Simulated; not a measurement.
# Timings for C2H5Sn: PBE, CCSD(T) and more

C2H5Sn has 8 atoms, and is taken here with a charge of +1 and with spin multiplicity 1. A run at the CCSD(T)/def2-TZVPP level (182 basis functions) finished in 67 s, on 2 threads of an Arm Neoverse V1. Every run below took under five minutes.

Neighbour distances: Sn–C 2.49 Å, C–C 1.36 Å, Sn–H 1.77 Å, C–H 1.09 Å. Single points, run with an electronic-structure code. Settings: def2-TZVPP (182 functions); core potential. Each run used 2 threads of an Arm Neoverse V1.
- PBE-D4: 2.1 s; energy −293.14223 hartree
- r²SCAN-D4: 4.2 s; energy −293.27840 hartree
- B3LYP-D4: 2.7 s; energy −293.34251 hartree
- PBE0-D4: 2.8 s; energy −293.15930 hartree, HOMO–LUMO gap 4.61 eV
- ωB97M-V: 9.5 s; energy −293.15302 hartree
- CCSD(T) (6 frozen orbitals): 67 s; energy −292.42935 hartree, correlation energy −0.67523 hartree

On like hardware and at like settings, r²SCAN-D4 took about 2.0 times as long as PBE-D4, ωB97M-V about 4.5 times and CCSD(T) about 32 times.

The CCSD(T) run was launched with `dft run in.yaml --threads 2 --pin off --events-out ev --progress --plain --max-ram 4352MiB`.

Times are wall-clock times, each measured once on a shared host, where other jobs can slow it. The program was a development build of December 2026, and later builds may differ in speed. Unless noted, its times include a search for a lower state from other starts. The results hold for the settings shown, and need not be converged.
